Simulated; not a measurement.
# How long does CCSD(T) take for CH8FNSi2?

CH8FNSi2 (SMILES C[SiH2]N[SiH2]F) has 13 atoms, and is taken here as neutral and with spin multiplicity 1. A run at the CCSD(T)/def2-TZVPP level (289 basis functions) needed 1.7 min, on 4 threads of an Intel Xeon Platinum 8581C (Emerald Rapids). Every run below took under five minutes.

Neighbour distances include: Si–F 1.60 Å, Si–N 1.70 to 1.74 Å, Si–C 1.86 Å, Si–H 1.48 to 1.49 Å. Single points, run with an electronic-structure code. Each one ran with 4 threads of an Intel Xeon Platinum 8581C (Emerald Rapids).

| Method | Basis | Energy (hartree) | Correlation energy (hartree) | HOMO–LUMO gap (eV) | Dipole (D) | Wall time | Notes |
| --- | --- | --- | --- | --- | --- | --- | --- |
| BLYP-D4 | def2-TZVPP (289 functions) | −776.69122 | – | 6.05 | – | 1.4 s |  |
| revPBE-D4 | def2-TZVPP (289 functions) | −776.56814 | – | 6.14 | – | 1.4 s |  |
| B97M-V | def2-TZVPP (289 functions) | −776.54575 | – | 6.66 | – | 4.4 s |  |
| r²SCAN-D4 | def2-TZVPP (289 functions) | −776.58865 | – | 6.83 | 1.77 | 2.7 s | also forces |
| HSE06-D4 | def2-TZVPP (289 functions) | −776.26235 | – | 7.50 | – | 2.4 s |  |
| PBE0-D4 | def2-TZVPP (289 functions) | −776.28602 | – | 8.27 | – | 2.1 s |  |
| r²SCAN0-D4 | def2-TZVPP (289 functions) | −776.56093 | – | 8.77 | – | 3.0 s |  |
| PBE-QIDH | def2-TZVPP (289 functions) | −776.09118 | – | – | – | 3.7 s | 13 frozen orbitals |
| MP2 | def2-QZVPP (551 functions) | −775.51785 | −0.95757 | – | – | 16 s | 13 frozen orbitals |
| RPA@PBE | def2-TZVPP (289 functions) | −775.95516 | −1.48976 | – | – | 3.4 s | 13 frozen orbitals |
| CCSD(T) | def2-TZVPP (289 functions) | −775.50191 | −0.97021 | – | – | 1.7 min | 13 frozen orbitals |

With matching settings and hardware, PBE-QIDH/def2-TZVPP took about 2.7 times as long as BLYP-D4/def2-TZVPP, RPA@PBE/def2-TZVPP about 2.5 times and CCSD(T)/def2-TZVPP about 76 times. No ratio to BLYP-D4/def2-TZVPP is drawn for r²SCAN-D4/def2-TZVPP or MP2/def2-QZVPP, since the runs differ in settings.

The CCSD(T)/def2-TZVPP run was launched with `dft run in.yaml --threads 4 --pin off --events-out ev --progress --plain --max-ram 10444MiB`.

Times are wall-clock times, each measured once on a host shared with other jobs, which makes it rough. The program was a development build of December 2026, and later builds may differ in speed. Unless noted, its times include a search for a lower state from other starts. Results belong to these settings; their convergence is not shown here.
